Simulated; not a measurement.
C2H11AlOSi: results and run times by method

C2H11AlOSi (SMILES [CH3][AlH-]([CH3])[OH+][SiH3]) has 16 atoms, and is taken here as neutral and with spin multiplicity 1. A run at the CCSD(T)/def2-TZVPP level (331 basis functions) took 22 min, on 4 threads of an Arm Neoverse V2.

Neighbour distances include: Si–O 1.71 Å, Al–O 1.97 Å, Al–C 1.96 Å, Si–H 1.47 to 1.49 Å. Single points, run with an electronic-structure code. Each run used 4 threads of an Arm Neoverse V2.

Method     Basis                       Energy (hartree)  Correlation energy (hartree)  HOMO–LUMO gap (eV)  Dipole (D)  Wall time  Notes
LDA        def2-TZVPP (331 functions)  −686.53908        –                             4.23                –           2.0 s
BLYP-D4    def2-TZVPP (331 functions)  −690.06135        –                             4.25                –           3.3 s
B97M-V     def2-TZVPP (331 functions)  −689.96797        –                             4.84                –           13 s
r²SCAN-D4  def2-TZVPP (331 functions)  −689.97498        –                             5.01                3.33        7.0 s      also forces
HSE06-D4   def2-TZVPP (331 functions)  −689.67634        –                             5.66                –           6.0 s
LC-ωPBE    def2-TZVPP (331 functions)  −689.85822        –                             11.33               –           4.0 s
PBE0-D4    def2-TZVPP (331 functions)  −689.69925        –                             6.43                –           5.5 s
PBE-QIDH   def2-TZVPP (331 functions)  −689.50246        –                             –                   –           11 s       13 frozen orbitals
MP2        def2-QZVPP (641 functions)  −688.91377        −0.89152                      –                   –           44 s       13 frozen orbitals
RPA@PBE    def2-TZVPP (331 functions)  −689.39015        −1.45546                      –                   –           11 s       13 frozen orbitals
CCSD(T)    def2-TZVPP (331 functions)  −688.92644        −0.92884                      –                   –           22 min     13 frozen orbitals

On like hardware and at like settings, PBE-QIDH/def2-TZVPP took about 5.3 times as long as LDA/def2-TZVPP, RPA@PBE/def2-TZVPP about 5.5 times and CCSD(T)/def2-TZVPP about 670 times. No ratio to LDA/def2-TZVPP is drawn for r²SCAN-D4/def2-TZVPP or MP2/def2-QZVPP, since the runs differ in settings.

The CCSD(T)/def2-TZVPP run was launched with:
    dft run in.yaml --threads 4 --pin off --events-out ev --progress --plain --max-ram 11315MiB

Times are wall-clock times, each measured once on a shared host, where other jobs can slow it. The program was a development build of December 2026, and later builds may differ in speed. Unless noted, its times include a search for a lower state from other starts. The results hold for the settings shown, and need not be converged.
